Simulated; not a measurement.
# The cost of calculations on Pd3Te

The system is a periodic cell of composition Pd3Te. A run at the r²SCAN level (4 atoms, 14×14×14 k mesh) finished in 1.7 min, on 1 thread of an AMD EPYC 9R45 (Zen 5). Every run below took under five minutes.

Cell: 4 atoms, edges of 4.602 Å, angles of 120.1°, 120.1° and 89.8°, 17.19 Å³ per atom. Single points with forces, stress, bands on a path, DOS, Bader charges and populations, computed with an electronic-structure code. Settings: a 14×14×14 k mesh; no spin polarisation. Hardware for each run: 1 thread of an AMD EPYC 9R45 (Zen 5).

| Method | Basis | Gap (eV) | Pressure (GPa) | Wall time | Notes |
| --- | --- | --- | --- | --- | --- |
| PBE | PAW, 420 eV | none | 0.0 | 57 s | also fields on a grid |
| r²SCAN | PAW, 500 eV | none | −3.0 | 1.7 min |  |

No ratio is drawn from the two times, since the runs differ in settings.

The r²SCAN run was launched with `dft run input.yaml --threads 1 --pin off --max-ram 2560MiB --backend cpu --events-out ev --progress --plain --runs-dir out`.

Times are wall-clock times, each measured once on a shared host, where other jobs can slow it. The times of the program are those of a development build of December 2026. Results belong to these settings; their convergence is not shown here.
